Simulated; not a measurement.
# MgSiNH2Br: results and run times by method

MgSiNH2Br (SMILES N=[Si+][MgH-][Br]) has 6 atoms, and is taken here as neutral and with spin multiplicity 1. A run at the r²SCAN-D4/def2-SVP level (92 basis functions) finished in 4.2 s, on 2 threads of an Intel Xeon at 2.5 GHz (Skylake/Cascade Lake). Every run below took under ten seconds.

Neighbour distances include: Mg–Br 2.41 Å, Mg–Si 2.73 Å, Si–N 1.59 Å, Mg–H 1.58 Å. Single points, computed with an electronic-structure code. Hardware for each run: 2 threads of an Intel Xeon at 2.5 GHz (Skylake/Cascade Lake).

| Method | Basis | Energy (hartree) | Wall time | Notes |
| --- | --- | --- | --- | --- |
| r²SCAN-D4 | def2-SVP (92 functions) | −3119.09770 | 4.2 s | no search from other starts |
| HF | STO-3G (43 functions) | −3082.28321 | 1.2 s |  |

No cost ratio is given, since the runs differ in settings.

The r²SCAN-D4/def2-SVP run was launched with `dft run input.yaml --threads 2 --pin off --max-ram 4350MiB --events-out events.jsonl --progress --plain --runs-dir runs`.

Times are wall-clock times, each measured once on a shared host, where other jobs can slow it. The times of the program are those of a development build of December 2026. Unless noted, its times include a search for a lower state from other starts. The results hold for the settings shown, and need not be converged.
